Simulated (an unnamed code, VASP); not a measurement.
# ZrSF: results and run times by method

The system is a crystal of composition ZrSF. A run at the r²SCAN level (6 atoms, 7×7×4 k mesh) needed 5.3 min in VASP, with 1 MPI rank on an AMD EPYC 7R13 (Zen 3).

Starting cell: 6 atoms, space group P4/nmm, edges of 3.604, 3.604 and 6.495 Å, angles of 90°, 14.06 Å³ per atom. Relaxation of cell and atoms, run with the unnamed code. Settings: plane waves to 420 eV with PAW; a 6×6×4 k mesh; no spin polarisation; PBE. Result: relaxed volume 14.56 Å³/atom, no gap.

Another cell: 6 atoms, space group P4/nmm, edges of 3.646, 3.646 and 6.291 Å, angles of 90°, 13.94 Å³ per atom. Single point with forces, stress and fields on a grid, computed with VASP 6.6.1. Settings: plane waves to 660 eV with PAW (F, S, Zr_sv); a 7×7×4 k mesh; no spin polarisation. r²SCAN took 5.3 min with 1 MPI rank on an AMD EPYC 7R13 (Zen 3). Result: no gap, pressure 5.4 GPa, largest force 1.880 eV/Å.

The forces show that the atoms are well away from equilibrium. The time of r²SCAN includes a first step with PBE, which took 68 s. A busy host probably lengthened the run of r²SCAN.

Each step of the r²SCAN run was launched with `mpirun -np 1 vasp_std > vasp.out`.

Each time is the wall time of a single run on a host shared with other jobs, which makes it rough. The unnamed code was a development build of December 2026. The results hold for the settings shown, and need not be converged.
